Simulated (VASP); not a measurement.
# What PBE and r²SCAN cost for C16O31Br

The system is a supercell of composition C16O31Br with a charge of +1 per cell. A run at the r²SCAN level (48 atoms, 3×3×3 k mesh) took 3.3 min in VASP, on one NVIDIA H100 GPU and 4 MPI ranks on an AMD EPYC 7R13 (Zen 3).

Cell: 48 atoms, edges of 7.032, 7.032 and 8.209 Å, angles of 90°, 8.46 Å³ per atom. Single points with forces and stress, computed with VASP 6.6.1. Settings: a 3×3×3 k mesh; no spin polarisation.

| Method | Basis | Largest force (eV/Å) | Wall time | Hardware | Notes |
| --- | --- | --- | --- | --- | --- |
| PBE | PAW (Br, C, O), 520 eV | 0.989 | 7.6 min | 1 MPI rank, Intel Xeon 6975P-C (Granite Rapids) |  |
| r²SCAN | PAW (Br, C, O), 580 eV | 0.479 | 3.3 min | 1 × NVIDIA H100 + 4 MPI ranks, AMD EPYC 7R13 (Zen 3) | also field gradients |

No ratio is drawn from the two times, since the runs differ in hardware and settings. The time of r²SCAN includes a first step with PBE, which took 93 s.

Each step of the r²SCAN run was launched with `mpirun -np 4 vasp_std > vasp.out`.

Times are wall-clock times, each measured once on a host shared with other jobs, which makes it rough. Other jobs may have used the GPU too. The results hold for the settings shown, and need not be converged.
